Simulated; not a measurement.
# The cost of calculations on CH6SSi

CH6SSi has 9 atoms, and is taken here as neutral and with spin multiplicity 3, which need not be its ground state. A run at the PBE0-D4/def2-TZVP level (141 basis functions) needed 4.7 s, on 4 threads of an Arm Neoverse N1. Every run below took under ten seconds.

Neighbour distances: Si–S 2.14 Å, C–S 1.83 Å, Si–H 1.49 to 1.50 Å, C–H 1.10 Å. Single points, computed with an electronic-structure code. Settings: def2-TZVP (141 functions); unrestricted; no search from other starts. Each one ran with 4 threads of an Arm Neoverse N1.
- PBE-D4 (started from an earlier run): 3.0 s; energy −728.88713 hartree
- r²SCAN-D4 (started from an earlier run): 7.0 s; energy −729.18285 hartree
- PBE0-D4: 4.7 s; energy −728.95149 hartree

No ratio to PBE-D4 is drawn for r²SCAN-D4 or PBE0-D4, because of different settings or a start from an earlier run.

The PBE0-D4 run was launched with `dft run in.yaml --threads 4 --pin off --events-out ev --progress --plain --max-ram 3916MiB`.

Each time is the wall time of a single run on a shared host, where other jobs can slow it. The times of the program are those of a development build of December 2026. Results belong to these settings; their convergence is not shown here.
